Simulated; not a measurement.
The cost of calculations on AlSI

The system is a crystal of composition AlSI. A run at the r²SCAN level (6 atoms, 8×8×6 k mesh) needed 61 s, on 1 thread of an Arm Neoverse V2. Every run below took under five minutes.

Cell: 6 atoms, space group C2/m, edges of 8.175, 8.175 and 6.474 Å, angles of 110.7°, 110.7° and 26.3°, 29.80 Å³ per atom. Single points, computed with an electronic-structure code. Settings: an 8×8×6 k mesh; no spin polarisation. Hardware for each run: 1 thread of an Arm Neoverse V2.

Method  Basis        Gap (eV)  Pressure (GPa)  Largest force (eV/Å)  Wall time  Notes
PBE     PAW, 420 eV  1.83      –               –                     63 s       started from an earlier run; also bands on a path
r²SCAN  PAW, 500 eV  2.27      −0.9            0.236                 61 s       also forces and stress

No cost ratio is given, since the runs differ in settings.

The r²SCAN run was launched with:
    dft run input.yaml --threads 1 --pin off --max-ram 2560MiB --backend cpu --events-out ev --progress --plain --runs-dir out

Times are wall-clock times, each measured once on a shared host, where other jobs can slow it. The times of the program are those of a development build of December 2026. Gaps are read on the k mesh, which can miss the band edges. The results hold for the settings shown, and need not be converged.
